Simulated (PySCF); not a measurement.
# C7H11FO: results and run times by method

C7H11FO (SMILES CCC1CCC1C(=O)F) has 20 atoms, and is taken here as neutral and with spin multiplicity 1. An NMR calculation at the PBE0/pcSseg-1 level (208 basis functions) finished in 37 s in PySCF, on 1 thread of an Arm Neoverse V2. Every run below took under a minute.

Neighbour distances: C–F 1.35 Å, C–O 1.18 Å, C–C 1.49 to 1.56 Å, C–H 1.10 Å. NMR calculations, run with PySCF 2.14.0 (with in-house routines). Settings: pcSseg-1 (208 functions); density fitting. Each one ran with 1 thread of an Arm Neoverse V2.

| Method | Mean C shielding (ppm) | Mean H shielding (ppm) | HOMO–LUMO gap (eV) | Wall time | Notes |
| --- | --- | --- | --- | --- | --- |
| PBE0 | 134.7 | 29.51 | 8.04 | 37 s | continuum solvent, dichloromethane |
| ωB97X-D | 135.6 | 29.73 | 11.90 | 46 s |  |

No ratio is drawn from the two times, since the runs differ in settings.

Times are wall-clock times, each measured once on a host shared with other jobs, which makes it rough. The results hold for the settings shown, and need not be converged.
